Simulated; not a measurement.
# Al2SiH2OCl at 2 levels of theory: results, times and hardware

Al2SiH2OCl has 7 atoms, and is taken here as neutral and with spin multiplicity 2. A run at the r²SCAN-D4/def2-SVP level (96 basis functions) needed 4.5 s, on 2 threads of an Intel Xeon Platinum 8259CL (Cascade Lake). Every run below took under ten seconds.

Neighbour distances include: Al–Cl 2.03 Å, Al–Si 2.51 Å, Al–Al 2.56 Å, Si–O 1.61 Å. Single points, computed with an electronic-structure code. Settings: unrestricted. Each run used 2 threads of an Intel Xeon Platinum 8259CL (Cascade Lake).

| Method | Basis | Energy (hartree) | Wall time | Notes |
| --- | --- | --- | --- | --- |
| r²SCAN-D4 | def2-SVP (96 functions) | −1310.44583 | 4.5 s | no search from other starts |
| HF | STO-3G (43 functions) | −1293.23582 | 1.4 s |  |

No ratio is drawn from the two times, since the runs differ in settings.

The r²SCAN-D4/def2-SVP run was launched with `dft run input.yaml --threads 2 --pin off --max-ram 4350MiB --events-out events.jsonl --progress --plain --runs-dir runs`.

Each time is the wall time of a single run on a host shared with other jobs, which makes it rough. The program was a development build of December 2026, and later builds may differ in speed. Unless noted, its times include a search for a lower state from other starts. The results hold for the settings shown, and need not be converged.
